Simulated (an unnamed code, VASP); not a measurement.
# WF6 at 4 levels of theory: results, times and hardware

The system is WF6 in a periodic box. A run at the HSE06-D3(BJ) level (7 atoms, 1×1×1 k mesh) needed 8.2 s in the unnamed code, on one NVIDIA H100 GPU and 2 threads of an AMD EPYC 7R13 (Zen 3).

Cell: 7 atoms, edges of 14.095, 14.595 and 15.095 Å, angles of 90°. Single points, computed with the unnamed code. Settings: a 1×1×1 k mesh; no spin polarisation. Each run used one NVIDIA H100 GPU and 2 threads of an AMD EPYC 7R13 (Zen 3).

| Method | Basis | Gap (eV) | Largest force (eV/Å) | Wall time | Notes |
| --- | --- | --- | --- | --- | --- |
| PBE | PAW, 420 eV | 5.30 | 0.009 | 4.0 s | also forces |
| PBEsol | PAW, 420 eV | 5.28 | 0.474 | 4.7 s | also forces |
| r²SCAN | PAW, 500 eV | 5.71 | 0.627 | 5.8 s | also forces |
| HSE06-D3(BJ) | PAW, 420 eV | 7.13 | – | 8.2 s |  |

No ratio to PBE is drawn for r²SCAN or HSE06-D3(BJ), since the runs differ in settings. From PBE to HSE06-D3(BJ) the gap goes from 5.30 to 7.13 eV.

The cell is the same as above. Single points with forces and stress, run with VASP 6.6.1. Settings: a 1×1×1 k mesh; no spin polarisation. Each one ran with 1 MPI rank on an AMD EPYC (Zen 5).

| Method | Basis | Gap (eV) | Largest force (eV/Å) | Notes |
| --- | --- | --- | --- | --- |
| PBE | PAW (F, W_sv), 520 eV | 5.27 | 0.425 |  |
| r²SCAN | PAW (F, W_sv), 580 eV | 5.70 | 0.121 | also fields on a grid |
| HSE06-D3(BJ) | PAW (F, W_sv), 520 eV | 7.07 | 0.525 |  |

From PBE to HSE06-D3(BJ) the gap goes from 5.27 to 7.07 eV. r²SCAN and HSE06-D3(BJ) include a first step with PBE.

Each step of the HSE06-D3(BJ) (VASP) run was launched with `mpirun -np 1 vasp_gam > vasp.out`.

Each time is the wall time of a single run on a shared host, where other jobs can slow it. Other jobs may have used the GPU too. The unnamed code was a development build of December 2026, and later builds may differ in speed. Gaps lie between the cell's highest filled and lowest empty level on the k mesh. Results belong to these settings; their convergence is not shown here.
